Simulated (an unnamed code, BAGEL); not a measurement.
# Timings for AlHSBr: HF and B3LYP

AlHSBr has 4 atoms, and is taken here as neutral and with spin multiplicity 2. A geometry optimisation at the B3LYP-D4/def2-SVP level (73 basis functions) finished in 35 s in the unnamed code, on 2 threads of an Arm Neoverse V1.

Neighbour distances at the start: Al–Br 2.35 Å, Al–S 2.24 Å, S–H 1.43 Å. Geometry optimisation, computed with the unnamed code. Settings: def2-SVP (73 functions); unrestricted. B3LYP-D4 took 35 s on 2 threads of an Arm Neoverse V1. Result: energy −3215.00797 hartree, dipole 2.24 D.

Another geometry was used too. Neighbour distances: Al–Br 2.27 Å, Al–S 2.19 Å, S–H 1.34 Å. Single point, run with BAGEL 1.2.2. Settings: 6-31G* (70 functions); unrestricted; density fitting with qzvpp-jkfit. HF took 3.6 s on 1 thread of an Arm Neoverse V1. Result: energy −3212.19010 hartree, dipole 2.95 D.

The B3LYP-D4/def2-SVP run was launched with `dft run input.yaml --threads 2 --pin off --max-ram 3072MiB --backend cpu --events-out ev --progress --plain --runs-dir out`.

Times are wall-clock times, each measured once on a host shared with other jobs, which makes it rough. The unnamed code was a development build of December 2026, and later builds may differ in speed. Unless noted, its times include a search for a lower state from other starts. Results belong to these settings; their convergence is not shown here.
